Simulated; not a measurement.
# How long does CCSD(T) take for C2H6N2O?

C2H6N2O (SMILES NC(N)=CO) has 11 atoms, and is taken here as neutral and with spin multiplicity 1. A run at the CCSD(T)/def2-TZVPP level (239 basis functions) finished in 94 s, on 4 threads of an Arm Neoverse V2.

Neighbour distances include: C–O 1.38 Å, C–N 1.40 Å, C–C 1.34 Å, O–H 0.96 Å. Single points, run with an electronic-structure code. Hardware for each run: 4 threads of an Arm Neoverse V2.

| Method | Basis | Energy (hartree) | Correlation energy (hartree) | HOMO–LUMO gap (eV) | Dipole (D) | Wall time | Notes |
| --- | --- | --- | --- | --- | --- | --- | --- |
| PBE-D4 | def2-TZVPP (239 functions) | −264.33231 | – | 4.16 | 0.91 | 1.6 s | also forces |
| r²SCAN-D4 | def2-TZVPP (239 functions) | −264.49104 | – | 4.93 | 0.95 | 2.9 s | also forces |
| B3LYP-D4 | def2-TZVPP (239 functions) | −264.65119 | – | 5.64 | 0.92 | 2.5 s | also forces |
| PBE0-D4 | def2-TZVPP (239 functions) | −264.34135 | – | 6.20 | – | 1.6 s |  |
| ωB97X-V | def2-TZVPP (239 functions) | −264.54908 | – | 10.38 | – | 4.6 s |  |
| B2PLYP | def2-TZVPP (239 functions) | −264.42847 | – | – | – | 3.4 s | 5 frozen orbitals |
| MP2 | def2-QZVPP (465 functions) | −264.13860 | −1.05823 | – | – | 14 s | 5 frozen orbitals |
| CCSD(T) | def2-TZVPP (239 functions) | −264.12193 | −1.05431 | – | – | 94 s | 5 frozen orbitals |

With matching settings and hardware, r²SCAN-D4/def2-TZVPP took about 1.8 times as long as PBE-D4/def2-TZVPP, and B3LYP-D4/def2-TZVPP about 1.6 times. No ratio to PBE-D4/def2-TZVPP is drawn for the other higher levels, since the runs differ in settings.

The CCSD(T)/def2-TZVPP run was launched with `dft run in.yaml --threads 4 --pin off --events-out ev --progress --plain --max-ram 10444MiB`.

Times are wall-clock times, each measured once on a shared host, where other jobs can slow it. The program was a development build of December 2026, and later builds may differ in speed. Unless noted, its times include a search for a lower state from other starts. Results belong to these settings; their convergence is not shown here.
